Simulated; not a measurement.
What r²SCAN and CCSD(T) cost for BGeSiF

BGeSiF (SMILES F[B]1[Si]#[Ge]1) has 4 atoms, and is taken here as neutral and with spin multiplicity 1. A run at the CCSD(T)/def2-TZVPP level (152 basis functions) needed 1.9 min, on 1 thread of an Intel Xeon at 2.5 GHz (Skylake/Cascade Lake). Every run below took under five minutes.

Neighbour distances: Ge–Si 2.29 Å, B–Ge 2.34 Å, B–Si 1.86 Å, B–F 1.31 Å. Single points, computed with an electronic-structure code. Each run used 1 thread of an Intel Xeon at 2.5 GHz (Skylake/Cascade Lake).

Method   Basis                       Energy (hartree)  Correlation energy (hartree)  HOMO–LUMO gap (eV)  Dipole (D)  Wall time  Notes
PBE0     def2-TZVPD (174 functions)  −2490.72057       –                             2.92                0.51        15 s       also forces
CCSD(T)  def2-TZVPP (152 functions)  −2489.16826       −0.72301                      –                   –           1.9 min    16 frozen orbitals

No cost ratio is given, since the runs differ in settings.

Another geometry was used too. Neighbour distances: Ge–Si 2.34 Å, B–Ge 1.88 Å, B–Si 2.15 Å, B–F 1.33 Å. Single point, run with an electronic-structure code. Settings: def2-SVP (78 functions); no search from other starts. r²SCAN-D4 took 5.8 s on 1 thread of an Intel Xeon at 2.5 GHz (Skylake/Cascade Lake). Result: energy −2490.61814 hartree, HOMO–LUMO gap 1.35 eV.

A busy host probably lengthened the run of r²SCAN-D4.

The CCSD(T)/def2-TZVPP run was launched with:
    dft run input.yaml --threads 1 --pin off --max-ram 2610MiB --events-out events.jsonl --progress --plain --runs-dir runs

Times are wall-clock times, each measured once on a host shared with other jobs, which makes it rough. The program was a development build of December 2026, and later builds may differ in speed. Unless noted, its times include a search for a lower state from other starts. The results hold for the settings shown, and need not be converged.
